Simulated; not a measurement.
# How long does B2GP-PLYP take for CH2OSSe?

CH2OSSe has 6 atoms, and is taken here with a charge of +1 and with spin multiplicity 2. A run at the B2GP-PLYP/pcseg-2 level (165 basis functions) needed 55 s, on 2 threads of an Arm Neoverse V1. Every run below took under a minute.

Neighbour distances include: C–Se 1.89 Å, C–S 1.62 Å, C–O 1.33 Å, Se–H 1.47 Å. Single points with forces, run with an electronic-structure code. Settings: unrestricted. Each one ran with 2 threads of an Arm Neoverse V1.
- B97 (def2-SVPD, 127 functions): 36 s; energy −2913.23506 hartree
- B2GP-PLYP (pcseg-2, 165 functions; 16 frozen orbitals; density fitting): 55 s; energy −2913.20463 hartree

No ratio is drawn from the two times, since the runs differ in settings.

The B2GP-PLYP/pcseg-2 run was launched with `dft run in.yaml --threads 2 --pin off --events-out ev --progress --plain --max-ram 4352MiB`.

Each time is the wall time of a single run on a shared host, where other jobs can slow it. The program was a development build of December 2026, and later builds may differ in speed. Unless noted, its times include a search for a lower state from other starts. The results hold for the settings shown, and need not be converged.
